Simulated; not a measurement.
# C26H18: results and run times by method

C26H18 (SMILES CC(C)(C)C#CC#CC#CC#CC#CC#CC#CC#CC#CC(C)(C)C) has 44 atoms, and is taken here as neutral and with spin multiplicity 3, which need not be its ground state. A run at the PBE0-D4/def2-TZVP level (914 basis functions) finished in 81 s, on one NVIDIA H100 GPU and 2 threads of an AMD EPYC 7R13 (Zen 3). Every run below took under five minutes.

Neighbour distances: C–C 1.24 to 1.55 Å, C–H 1.11 Å. Single points, computed with an electronic-structure code. Settings: def2-TZVP (914 functions); unrestricted; no search from other starts; density fitting. Each run used one NVIDIA H100 GPU and 2 threads of an AMD EPYC 7R13 (Zen 3).

| Method | Energy (hartree) | Wall time | Notes |
| --- | --- | --- | --- |
| PBE-D4 | −1000.21013 | 19 s | started from an earlier run |
| PBE0-D4 | −1000.22084 | 81 s |  |

No cost ratio is given, since the runs differ in settings.

The PBE0-D4 run was launched with `dft run in.yaml --threads 2 --pin off --events-out ev --progress --plain --max-ram 32768MiB --backend cuda --devices 0, --max-vram 18GiB`.

Each time is the wall time of a single run on a host shared with other jobs, which makes it rough. Other jobs may have used the GPU too. The times of the program are those of a development build of December 2026. The results hold for the settings shown, and need not be converged.
